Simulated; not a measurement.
# CMgNSi: results and run times by method

CMgNSi (SMILES [N]=[C]1[Mg][Si]1) has 4 atoms, and is taken here as neutral and with spin multiplicity 2. A run at the r²SCAN-D4/def2-SVP level (64 basis functions) needed 8.2 s, on 1 thread of an Intel Xeon at 2.5 GHz (Skylake/Cascade Lake). Every run below took under ten seconds.

Neighbour distances: Mg–Si 2.44 Å, Si–C 1.87 Å, Mg–C 2.48 Å, C–N 1.17 Å. Single points, run with an electronic-structure code. Settings: unrestricted. Each run used 1 thread of an Intel Xeon at 2.5 GHz (Skylake/Cascade Lake).

| Method | Basis | Energy (hartree) | Wall time | Notes |
| --- | --- | --- | --- | --- |
| r²SCAN-D4 | def2-SVP (64 functions) | −582.01128 | 8.2 s | no search from other starts |
| HF | STO-3G (28 functions) | −573.75534 | 2.9 s |  |

No cost ratio is given, since the runs differ in settings. ⟨S²⟩ of the unrestricted determinant reaches 1.59, against 0.75 for a pure spin state.

The r²SCAN-D4/def2-SVP run was launched with `dft run input.yaml --threads 1 --pin off --max-ram 2610MiB --events-out events.jsonl --progress --plain --runs-dir runs`.

Each time is the wall time of a single run on a shared host, where other jobs can slow it. The times of the program are those of a development build of December 2026. Unless noted, its times include a search for a lower state from other starts. Results belong to these settings; their convergence is not shown here.
